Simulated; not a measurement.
# Ge2O at 10 levels of theory: results, times and hardware

Ge2O has 3 atoms, and is taken here as neutral and with spin multiplicity 3, which need not be its ground state. A run at the CCSD(T)/def2-TZVPP level (127 basis functions) took 33 s, on 4 threads of an Arm Neoverse N1, building on an earlier run. Every run below took under a minute.

Neighbour distances: Ge–Ge 2.47 Å, Ge–O 1.84 Å. Single points, computed with an electronic-structure code. Settings: unrestricted; no search from other starts. Each one ran with 4 threads of an Arm Neoverse N1.

| Method | Basis | Energy (hartree) | Correlation energy (hartree) | Wall time | Notes |
| --- | --- | --- | --- | --- | --- |
| PBE-D4 | def2-TZVP (127 functions) | −4228.55688 | – | 2.3 s | started from an earlier run |
| revPBE-D4 | def2-TZVP (127 functions) | −4228.92041 | – | 2.4 s | started from an earlier run |
| r²SCAN-D4 | def2-TZVP (127 functions) | −4229.19432 | – | 6.0 s | started from an earlier run |
| HF | STO-3G (41 functions) | −4177.25325 | – | 0.70 s |  |
| BHLYP-D4 | def2-TZVP (127 functions) | −4229.16737 | – | 4.6 s | started from an earlier run |
| CAM-B3LYP-D4 | def2-TZVP (127 functions) | −4229.45979 | – | 4.7 s | started from an earlier run |
| LC-ωPBE | def2-TZVP (127 functions) | −4228.61767 | – | 7.0 s | started from an earlier run |
| MP2 | def2-TZVP (127 functions) | −4226.27813 | −0.66961 | 5.5 s | 19 frozen orbitals; started from an earlier run |
| RPA@PBE | def2-TZVP (127 functions) | −4226.56270 | −1.02090 | 3.6 s | 19 frozen orbitals; started from an earlier run |
| CCSD(T) | def2-TZVPP (127 functions) | −4226.30960 | −0.70109 | 33 s | 19 frozen orbitals; started from an earlier run |

No ratio to PBE-D4/def2-TZVP is drawn for the higher levels, because of different settings or a start from an earlier run.

The CCSD(T)/def2-TZVPP run was launched with `dft run in.yaml --threads 4 --pin off --events-out ev --progress --plain --max-ram 3916MiB`.

Times are wall-clock times, each measured once on a shared host, where other jobs can slow it. The program was a development build of December 2026, and later builds may differ in speed. The results hold for the settings shown, and need not be converged.
